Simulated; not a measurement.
# How long does r²SCAN take for CAlFO2?

CAlFO2 (SMILES O=C(F)[O][Al]) has 5 atoms, and is taken here as neutral and with spin multiplicity 1. A run at the r²SCAN-D4/def2-SVP level (74 basis functions) took 1.8 s, on 1 thread of an Arm Neoverse V1. Every run below took under ten seconds.

Neighbour distances: Al–O 1.69 Å, C–F 1.36 Å, C–O 1.17 to 1.29 Å. Single points, computed with an electronic-structure code. Hardware for each run: 1 thread of an Arm Neoverse V1.

| Method | Basis | Energy (hartree) | Wall time | Notes |
| --- | --- | --- | --- | --- |
| r²SCAN-D4 | def2-SVP (74 functions) | −530.41965 | 1.8 s | no search from other starts |
| HF | STO-3G (29 functions) | −522.15309 | 0.14 s |  |

No cost ratio is given, since the runs differ in settings.

The r²SCAN-D4/def2-SVP run was launched with `dft run input.yaml --threads 1 --pin off --max-ram 2610MiB --events-out events.jsonl --progress --plain --runs-dir runs`.

Each time is the wall time of a single run on a shared host, where other jobs can slow it. The times of the program are those of a development build of December 2026. Unless noted, its times include a search for a lower state from other starts. Results belong to these settings; their convergence is not shown here.
